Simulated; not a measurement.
# The cost of calculations on CH6F4Si3

CH6F4Si3 (SMILES F[SiH]([SiH3])[SiH2]C(F)(F)F) has 14 atoms, and is taken here as neutral and with spin multiplicity 1. A run at the CCSD(T)/def2-SVP level (154 basis functions) took 3.6 min, on 2 threads of an AMD EPYC (Zen 3).

Neighbour distances include: Si–Si 2.35 Å, Si–F 1.64 Å, Si–C 1.94 Å, C–F 1.34 to 1.35 Å. Single points, computed with an electronic-structure code. Each run used 2 threads of an AMD EPYC (Zen 3).

| Method | Basis | Energy (hartree) | Correlation energy (hartree) | Wall time | Notes |
| --- | --- | --- | --- | --- | --- |
| MP2 | def2-TZVPP (365 functions) | −1307.71251 | −1.51450 | 57 s | 20 frozen orbitals |
| CCSD(T) | def2-SVP (154 functions) | −1306.58371 | −1.24906 | 3.6 min | 20 frozen orbitals |

No ratio is drawn from the two times, since the runs differ in settings.

Another geometry was used too. Neighbour distances include: Si–Si 2.32 to 2.33 Å, Si–F 1.63 Å, Si–C 1.95 Å, C–F 1.34 to 1.36 Å. Single point, computed with an electronic-structure code. Settings: def2-SVP (154 functions); no search from other starts. r²SCAN-D4 took 9.0 s on 2 threads of an AMD EPYC (Zen 3). Result: energy −1308.72406 hartree, HOMO–LUMO gap 5.40 eV.

The CCSD(T)/def2-SVP run was launched with `dft run input.yaml --threads 2 --pin off --max-ram 5220MiB --events-out events.jsonl --progress --plain --runs-dir runs`.

Each time is the wall time of a single run on a shared host, where other jobs can slow it. The times of the program are those of a development build of December 2026. Unless noted, its times include a search for a lower state from other starts. Results belong to these settings; their convergence is not shown here.
